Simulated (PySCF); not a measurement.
# How long does TPSSh take for HgH8O4?

HgH8O4 has 13 atoms, and is taken here with a charge of +2 and with spin multiplicity 1. A run at the TPSSh level (128 basis functions) finished in 14 s in PySCF, on 2 threads of an Arm Neoverse V1, building on an earlier run. Every run below took under a minute.

Neighbour distances: Hg–O 2.25 Å, O–H 0.97 Å. Single points with forces, run with PySCF 2.14.0. Settings: Hg def2-SVP with ECP60, O def2-SVP, H def2-SVP (128 functions); density fitting; started from an earlier run.

| Method | Energy (hartree) | HOMO–LUMO gap (eV) | Wall time | Hardware |
| --- | --- | --- | --- | --- |
| BLYP | −458.21678 | 3.78 | 8.1 s | 2 threads, Arm Neoverse V2 |
| M06-L | −458.37914 | 4.60 | 15 s | 2 threads, Arm Neoverse V1 |
| TPSS | −458.28758 | 4.06 | 15 s | 2 threads, Arm Neoverse V1 |
| TPSSh | −458.25070 | 5.23 | 14 s | 2 threads, Arm Neoverse V1 |
| ωB97X | −458.28192 | 11.69 | 10 s | 2 threads, Arm Neoverse V1 |

No ratio to BLYP is drawn for the higher levels, since the runs differ in hardware.

The TPSSh run was launched with `OMP_NUM_THREADS=2 python run.py`.

Times are wall-clock times, each measured once on a host shared with other jobs, which makes it rough. Results belong to these settings; their convergence is not shown here.
